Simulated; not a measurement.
# Timings for AcTlO2: LDA, r²SCAN and more

The system is a crystal of composition AcTlO2. A run at the r²SCAN level (4 atoms, 8×8×8 k mesh) finished in 19 s, on 2 threads of an Arm Neoverse V2. Every run below took under a minute.

Cell: 4 atoms, space group R-3m, edges of 6.836 Å, angles of 33.1°, 21.24 Å³ per atom. Single points with forces, stress and populations, run with an electronic-structure code. Settings: plane waves to 600 eV with PAW; an 8×8×8 k mesh; no spin polarisation. Each run used 2 threads of an Arm Neoverse V2.

| Method | Gap (eV) | Pressure (GPa) | Largest force (eV/Å) | Wall time | Notes |
| --- | --- | --- | --- | --- | --- |
| LDA | 1.92 | −5.9 | 0.179 | 8.7 s |  |
| PBEsol | 1.93 | −3.5 | 0.108 | 8.8 s |  |
| r²SCAN | 2.27 | −1.3 | 0.049 | 19 s | also fields on a grid |

No ratio to LDA is drawn for r²SCAN, since the runs differ in settings. From LDA to r²SCAN the gap goes from 1.92 to 2.27 eV.

The r²SCAN run was launched with `dft run input.yaml --threads 2 --pin off --max-ram 3072MiB --backend cpu --events-out ev --progress --plain --runs-dir out`.

Times are wall-clock times, each measured once on a shared host, where other jobs can slow it. The program was a development build of December 2026, and later builds may differ in speed. Gaps are read on the k mesh, which can miss the band edges. The results hold for the settings shown, and need not be converged.
